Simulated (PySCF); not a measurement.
# The cost of calculations on C6H8F3P

C6H8F3P (SMILES CC#CP(C)CC(F)(F)F) has 18 atoms, and is taken here as neutral and with spin multiplicity 1. An NMR calculation at the PBE0/pcSseg-1 level (217 basis functions) needed 45 s in PySCF, on 1 thread of an Intel Xeon Platinum 8375C (Ice Lake). Every run below took under a minute.

Neighbour distances: C–P 1.77 to 1.87 Å, C–F 1.33 to 1.34 Å, C–C 1.22 to 1.50 Å, C–H 1.10 Å. NMR calculations, computed with PySCF 2.14.0 (with in-house routines). Settings: pcSseg-1 (217 functions); density fitting. Each run used 1 thread of an Intel Xeon Platinum 8375C (Ice Lake).
- PBE0 (also field gradients): 45 s; mean C shielding 119.9 ppm, mean H shielding 29.46 ppm, HOMO–LUMO gap 6.74 eV
- ωB97X-D: 54 s; mean C shielding 120.1 ppm, mean H shielding 29.61 ppm, HOMO–LUMO gap 10.31 eV

No cost ratio is given, since the runs differ in settings.

Each time is the wall time of a single run on a host shared with other jobs, which makes it rough. The results hold for the settings shown, and need not be converged.
